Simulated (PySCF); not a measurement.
# C6H11P: results and run times by method

C6H11P (SMILES C=CC1CCCP1) has 18 atoms, and is taken here as neutral and with spin multiplicity 1. An NMR calculation at the PBE0/STO-3G level (50 basis functions) took 5.4 s in PySCF, on 1 thread of an Intel Xeon Platinum 8488C (Sapphire Rapids). Every run below took under a minute.

Neighbour distances: C–P 1.88 to 1.89 Å, C–C 1.32 to 1.53 Å, P–H 1.41 Å, C–H 1.08 to 1.10 Å. NMR calculations with field gradients, run with PySCF 2.14.0 (with in-house routines). Settings: density fitting. Hardware for each run: 1 thread of an Intel Xeon Platinum 8488C (Sapphire Rapids).
- BLYP (pcSseg-1, 181 functions; also a triplet excitation): 39 s; mean C shielding 108.7 ppm, mean H shielding 28.72 ppm, HOMO–LUMO gap 4.99 eV
- PBE0 (STO-3G, 50 functions): 5.4 s; mean C shielding 178.7 ppm, mean H shielding 30.61 ppm, HOMO–LUMO gap 8.08 eV

No cost ratio is given, since the runs differ in settings.

Each time is the wall time of a single run on a shared host, where other jobs can slow it. The results hold for the settings shown, and need not be converged.
